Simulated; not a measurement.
# C8H22B2 at 3 levels of theory: results, times and hardware

C8H22B2 has 32 atoms, and is taken here as neutral and with spin multiplicity 3, which need not be its ground state. A run at the PBE0-D4/def2-TZVP level (442 basis functions) finished in 55 s, on 4 threads of an AMD EPYC 7B13 (Zen 3). Every run below took under a minute.

Neighbour distances include: C–C 1.54 Å, B–C 1.60 to 1.61 Å, B–B 1.83 Å, C–H 1.11 Å. Single points, computed with an electronic-structure code. Settings: def2-TZVP (442 functions); unrestricted; no search from other starts. Hardware for each run: 4 threads of an AMD EPYC 7B13 (Zen 3).

| Method | Energy (hartree) | Wall time | Notes |
| --- | --- | --- | --- |
| PBE-D4 | −367.21822 | 16 s | started from an earlier run |
| r²SCAN-D4 | −367.50474 | 26 s | started from an earlier run |
| PBE0-D4 | −367.27415 | 55 s |  |

No ratio to PBE-D4 is drawn for r²SCAN-D4 or PBE0-D4, because of different settings or a start from an earlier run.

The PBE0-D4 run was launched with `dft run in.yaml --threads 4 --pin off --events-out ev --progress --plain --max-ram 6963MiB`.

Times are wall-clock times, each measured once on a shared host, where other jobs can slow it. The times of the program are those of a development build of December 2026. Results belong to these settings; their convergence is not shown here.
